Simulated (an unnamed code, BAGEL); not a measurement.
# How long does r²SCAN take for CH4MgO?

CH4MgO (SMILES C[O][MgH]) has 7 atoms, and is taken here as neutral and with spin multiplicity 3, which need not be its ground state. A run at the r²SCAN-D4/def2-SVP level (66 basis functions) finished in 52 s in the unnamed code, on 1 thread of an Intel Xeon at 2.5 GHz (Skylake/Cascade Lake). Every run below took under a minute.

Neighbour distances: Mg–O 1.69 Å, C–O 1.38 Å, Mg–H 1.53 Å, C–H 1.10 Å. Single point, computed with the unnamed code. Settings: def2-SVP (66 functions); unrestricted; no search from other starts. r²SCAN-D4 took 52 s on 1 thread of an Intel Xeon at 2.5 GHz (Skylake/Cascade Lake). Result: energy −315.36991 hartree.

Another geometry was used too. Neighbour distances: Mg–O 1.76 Å, C–O 1.38 Å, Mg–H 1.69 Å, C–H 1.10 Å. Single point, run with BAGEL 1.2.2. Settings: aug-cc-pVDZ (109 functions); unrestricted; density fitting with qzvpp-jkfit. HF took 3.3 s on 1 thread of an Arm Neoverse V1. Result: energy −314.52890 hartree, dipole 6.19 D.

The r²SCAN-D4/def2-SVP run was launched with `dft run input.yaml --threads 1 --pin off --max-ram 2610MiB --events-out events.jsonl --progress --plain --runs-dir runs`.

Each time is the wall time of a single run on a host shared with other jobs, which makes it rough. The unnamed code was a development build of December 2026, and later builds may differ in speed. Results belong to these settings; their convergence is not shown here.
